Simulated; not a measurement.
# What PBE and HSE06 cost for TlBiF4

The system is a crystal of composition TlBiF4. A run at the HSE06 level (6 atoms, 4×4×2 k mesh) needed 36 s, on 4 threads of an Arm Neoverse V1. Every run below took under a minute.

Cell: 6 atoms, space group P4/mmm, edges of 3.968, 3.968 and 6.590 Å, angles of 90°, 17.29 Å³ per atom. Single points with forces, stress and bands on a path, run with an electronic-structure code. Settings: no spin polarisation. Each one ran with 4 threads of an Arm Neoverse V1.
- PBE (plane waves to 420 eV with PAW; 6×6×4 mesh): 2.2 s; gap 3.53 eV, pressure 4.4 GPa, largest force 0.125 eV/Å
- r²SCAN (plane waves to 500 eV with PAW; 6×6×4 mesh): 4.7 s; gap 3.99 eV, pressure 1.2 GPa, largest force 0.003 eV/Å
- HSE06 (plane waves to 420 eV with PAW; 4×4×2 mesh): 36 s; gap 4.54 eV, pressure 2.1 GPa, largest force 0.093 eV/Å
- PBE0 (plane waves to 420 eV with PAW; 4×4×2 mesh): 33 s; gap 5.26 eV, pressure 2.0 GPa, largest force 0.091 eV/Å

No ratio to PBE is drawn for r²SCAN, HSE06 or PBE0, since the runs differ in settings.

Starting cell: 6 atoms, space group P4/mmm, edges of 4.026, 4.026 and 6.729 Å, angles of 90°, 18.18 Å³ per atom. Relaxations of cell and atoms, computed with an electronic-structure code. Settings: a 6×6×4 k mesh; no spin polarisation. Each one ran with 4 threads of an Arm Neoverse V1.
- PBE-D4 (plane waves to 420 eV with PAW): 10 s; relaxed volume 18.05 Å³/atom, gap 3.55 eV
- r²SCAN+rVV10 (plane waves to 500 eV with PAW): 44 s; relaxed volume 17.29 Å³/atom, gap 3.95 eV

No ratio is drawn from the two times, since the runs differ in settings.

The HSE06 run was launched with `dft run input.yaml --threads 4 --pin off --max-ram 4608MiB --backend cpu --events-out ev --progress --plain --runs-dir out`.

Each time is the wall time of a single run on a shared host, where other jobs can slow it. The program was a development build of December 2026, and later builds may differ in speed. Gaps are read on the k mesh, which can miss the band edges. The results hold for the settings shown, and need not be converged.
